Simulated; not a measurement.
# The cost of calculations on C2H5AlMg

C2H5AlMg (SMILES C=[CH][Mg][AlH2]) has 9 atoms, and is taken here as neutral and with spin multiplicity 1. A run at the r²SCAN-D4/def2-SVP level (89 basis functions) took 1.7 s, on 2 threads of an Arm Neoverse V1. Every run below took under ten seconds.

Neighbour distances include: Mg–Al 2.53 Å, Mg–C 2.16 Å, C–C 1.31 Å, Al–H 1.60 Å. Single points, run with an electronic-structure code. Each one ran with 2 threads of an Arm Neoverse V1.
- r²SCAN-D4 (def2-SVP, 89 functions; no search from other starts): 1.7 s; energy −521.31553 hartree
- HF (STO-3G, 33 functions): 0.16 s; energy −513.69487 hartree

No cost ratio is given, since the runs differ in settings.

The r²SCAN-D4/def2-SVP run was launched with `dft run input.yaml --threads 2 --pin off --max-ram 4350MiB --events-out events.jsonl --progress --plain --runs-dir runs`.

Each time is the wall time of a single run on a host shared with other jobs, which makes it rough. The times of the program are those of a development build of December 2026. Unless noted, its times include a search for a lower state from other starts. The results hold for the settings shown, and need not be converged.
